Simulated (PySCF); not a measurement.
# C3H10BNO2 at 2 levels of theory: results, times and hardware

C3H10BNO2 (SMILES COB(CN)OC) has 17 atoms, and is taken here as neutral and with spin multiplicity 1. An NMR calculation at the PBE0/pcSseg-1 level (169 basis functions) finished in 19 s in PySCF, on 1 thread of an Arm Neoverse V1. Every run below took under a minute.

Neighbour distances include: C–O 1.40 to 1.41 Å, B–O 1.36 Å, C–N 1.46 Å, B–C 1.59 Å. NMR calculations, computed with PySCF 2.14.0 (with in-house routines). Settings: pcSseg-1 (169 functions); density fitting. Each one ran with 1 thread of an Arm Neoverse V1.
- CAM-B3LYP: 26 s; mean C shielding 137.0 ppm, mean H shielding 28.43 ppm, HOMO–LUMO gap 9.96 eV
- PBE0 (continuum solvent, water): 19 s; mean C shielding 139.4 ppm, mean H shielding 28.25 ppm, HOMO–LUMO gap 7.63 eV

No cost ratio is given, since the runs differ in settings.

Times are wall-clock times, each measured once on a host shared with other jobs, which makes it rough. Results belong to these settings; their convergence is not shown here.
